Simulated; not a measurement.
# Timings for C4H6BF: HF and r²SCAN

C4H6BF (SMILES BC(C=C)=CF) has 12 atoms, and is taken here as neutral and with spin multiplicity 1. A run at the r²SCAN-D4/def2-SVP level (114 basis functions) finished in 4.2 s, on 2 threads of an AMD EPYC (Zen 3). Every run below took under ten seconds.

Neighbour distances include: C–F 1.34 Å, C–C 1.33 to 1.47 Å, B–C 1.55 Å, C–H 1.08 Å. Single points, computed with an electronic-structure code. Each one ran with 2 threads of an AMD EPYC (Zen 3).

| Method | Basis | Energy (hartree) | HOMO–LUMO gap (eV) | Wall time | Notes |
| --- | --- | --- | --- | --- | --- |
| r²SCAN-D4 | def2-SVP (114 functions) | −280.29056 | 3.55 | 4.2 s | no search from other starts |
| HF | STO-3G (36 functions) | −275.43140 | – | 0.50 s |  |

No cost ratio is given, since the runs differ in settings.

The r²SCAN-D4/def2-SVP run was launched with `dft run input.yaml --threads 2 --pin off --max-ram 5220MiB --events-out events.jsonl --progress --plain --runs-dir runs`.

Each time is the wall time of a single run on a host shared with other jobs, which makes it rough. The program was a development build of December 2026, and later builds may differ in speed. Unless noted, its times include a search for a lower state from other starts. The results hold for the settings shown, and need not be converged.
